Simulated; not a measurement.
# What PBE and CCSDT(Q) cost for CH3Ti

CH3Ti has 5 atoms, and is taken here with a charge of +1 and with spin multiplicity 3, which need not be its ground state. A run at the CCSDT(Q)/def2-SVP level (60 basis functions) finished in 2.7 min, on 1 thread of an Arm Neoverse V1. Every run below took under five minutes.

Neighbour distances: Ti–C 2.02 Å, C–H 1.10 Å. Single points, computed with an electronic-structure code. Settings: def2-SVP (60 functions). Each one ran with 1 thread of an Arm Neoverse V1.

| Method | Energy (hartree) | Correlation energy (hartree) | Wall time | Notes |
| --- | --- | --- | --- | --- |
| PBE | −888.60663 | – | 59 s | unrestricted |
| r²SCAN | −888.84135 | – | 87 s | unrestricted; also forces |
| HF | −887.64186 | – | 5.5 s | unrestricted |
| B3LYP | −888.91674 | – | 13 s | unrestricted |
| BHLYP | −888.85857 | – | 12 s | unrestricted |
| r²SCAN0 | −888.82335 | – | 22 s | unrestricted |
| B2PLYP | −888.59533 | – | 26 s | 10 frozen orbitals; unrestricted |
| MP2 | −887.82221 | −0.18035 | 4.8 s | 10 frozen orbitals; unrestricted |
| RPA@PBE | −887.96837 | −0.36242 | 67 s | 10 frozen orbitals; unrestricted |
| SC-NEVPT2(10,10) | −887.81556 | – | 55 s | frozen core; restricted open-shell |
| CCSD(T) | −887.85150 | −0.20964 | 53 s | 10 frozen orbitals; unrestricted; also forces |
| CCSDT(Q) | −887.85285 | −0.21098 | 2.7 min | 10 frozen orbitals; unrestricted |

No ratio to PBE is drawn for the higher levels, because of different settings or searches for a lower state. CCSDT(Q) lies 1.35 millihartree below CCSD(T).

The CCSDT(Q) run was launched with `dft run in.yaml --threads 1 --pin off --events-out ev --progress --plain --max-ram 2393MiB`.

Times are wall-clock times, each measured once on a shared host, where other jobs can slow it. The program was a development build of December 2026, and later builds may differ in speed. Unless noted, its times include a search for a lower state from other starts. Results belong to these settings; their convergence is not shown here.
